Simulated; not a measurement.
# Timings for WOCl: PBE, CCSDT(Q) and more

WOCl has 3 atoms, and is taken here as neutral and with spin multiplicity 4, which need not be its ground state. A run at the CCSDT(Q)/def2-SVP level (64 basis functions) finished in 15 s, on one NVIDIA H100 GPU and 2 threads of an AMD EPYC 7R13 (Zen 3). Every run below took under a minute.

Neighbour distances: W–Cl 2.27 Å, W–O 1.68 Å. Single points, run with an electronic-structure code. Settings: def2-SVP (64 functions); core potential.

| Method | Energy (hartree) | Correlation energy (hartree) | Dipole (D) | Wall time | Hardware | Notes |
| --- | --- | --- | --- | --- | --- | --- |
| PBE | −602.11730 | – | – | 4.0 s | 1 thread, AMD EPYC 7R13 (Zen 3) | unrestricted |
| r²SCAN | −602.31300 | – | 1.78 | 5.5 s | 1 thread, AMD EPYC 7R13 (Zen 3) | unrestricted; also forces |
| HF | −600.59800 | – | – | 1.3 s | 1 thread, AMD EPYC 7R13 (Zen 3) | unrestricted |
| B3LYP | −602.36699 | – | – | 2.8 s | 1 thread, AMD EPYC 7R13 (Zen 3) | unrestricted |
| HSE06 | −602.08163 | – | – | 3.3 s | 1 thread, AMD EPYC 7R13 (Zen 3) | unrestricted |
| ωB97M-V | −602.19484 | – | 2.00 | 15 s | 1 thread, AMD EPYC 7R13 (Zen 3) | unrestricted; also forces |
| B2PLYP | −601.92433 | – | – | 5.5 s | 1 thread, AMD EPYC 7R13 (Zen 3) | 10 frozen orbitals; unrestricted |
| RPA@PBE | −601.24538 | −0.69826 | – | 6.0 s | 1 thread, AMD EPYC 7R13 (Zen 3) | 10 frozen orbitals; unrestricted |
| CCSD(T) | −601.07195 | −0.48354 | – | 30 s | 1 thread, AMD EPYC 7R13 (Zen 3) | 10 frozen orbitals; restricted open-shell; also forces |
| CCSDT(Q) | −601.07687 | −0.47886 | – | 15 s | 1 × NVIDIA H100 + 2 threads, AMD EPYC 7R13 (Zen 3) | 10 frozen orbitals; unrestricted |

No ratio to PBE is drawn for the higher levels, because of different hardware or settings or searches for a lower state.

The CCSDT(Q) run was launched with `dft run in.yaml --threads 2 --pin off --events-out ev --progress --plain --max-ram 24576MiB --backend cuda --devices 0, --max-vram 18GiB`.

Each time is the wall time of a single run on a shared host, where other jobs can slow it. Other jobs may have used the GPU too. The times of the program are those of a development build of December 2026. Unless noted, its times include a search for a lower state from other starts. The results hold for the settings shown, and need not be converged.
